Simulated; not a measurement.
# HfW16S32Cl4: results and run times by method

The system is a slab of composition HfW16S32Cl4. A run at the HSE06-D3(BJ) level (53 atoms, 1×1×1 k mesh) needed 2.0 min, on 8 threads of an Intel Xeon Platinum 8488C (Sapphire Rapids). Every run below took under five minutes.

Cell: 53 atoms, edges of 12.612, 12.612 and 18.640 Å, angles of 90°, 90° and 120°. Single points, run with an electronic-structure code. Settings: a 1×1×1 k mesh; no spin polarisation.

| Method | Basis | Gap (eV) | Largest force (eV/Å) | Wall time | Hardware | Notes |
| --- | --- | --- | --- | --- | --- | --- |
| PBE | PAW, 420 eV | 2.40 | 0.110 | 2.0 s | 1 × NVIDIA H100 + 4 threads, AMD EPYC 7R13 (Zen 3) | also forces |
| revPBE-D3(BJ) | PAW, 420 eV | 2.42 | 0.134 | 2.1 s | 1 × NVIDIA H100 + 4 threads, AMD EPYC 7R13 (Zen 3) | also forces |
| r²SCAN | PAW, 500 eV | 2.56 | 0.210 | 4.3 s | 1 × NVIDIA H100 + 4 threads, AMD EPYC 7R13 (Zen 3) | also forces |
| HSE06-D3(BJ) | PAW, 420 eV | 3.04 | – | 2.0 min | 8 threads, Intel Xeon Platinum 8488C (Sapphire Rapids) |  |
| HSE06-D3(BJ) | PAW, 420 eV | 3.04 | – | 12 s | 1 × NVIDIA H100 + 4 threads, AMD EPYC 7R13 (Zen 3) |  |

No ratio to PBE is drawn for r²SCAN, HSE06-D3(BJ) (CPU) or HSE06-D3(BJ) (GPU), since the runs differ in hardware or settings. The gap is 0.64 eV wider with HSE06-D3(BJ) (CPU) than with PBE.

The HSE06-D3(BJ) (CPU) run was launched with `dft run input.yaml --threads 8 --pin off --max-ram 15360MiB --backend cpu --events-out ev --progress --plain --runs-dir out`.

Each time is the wall time of a single run on a host shared with other jobs, which makes it rough. Other jobs may have used the GPU too. The program was a development build of December 2026, and later builds may differ in speed. Gaps lie between the cell's highest filled and lowest empty level on the k mesh. The results hold for the settings shown, and need not be converged.
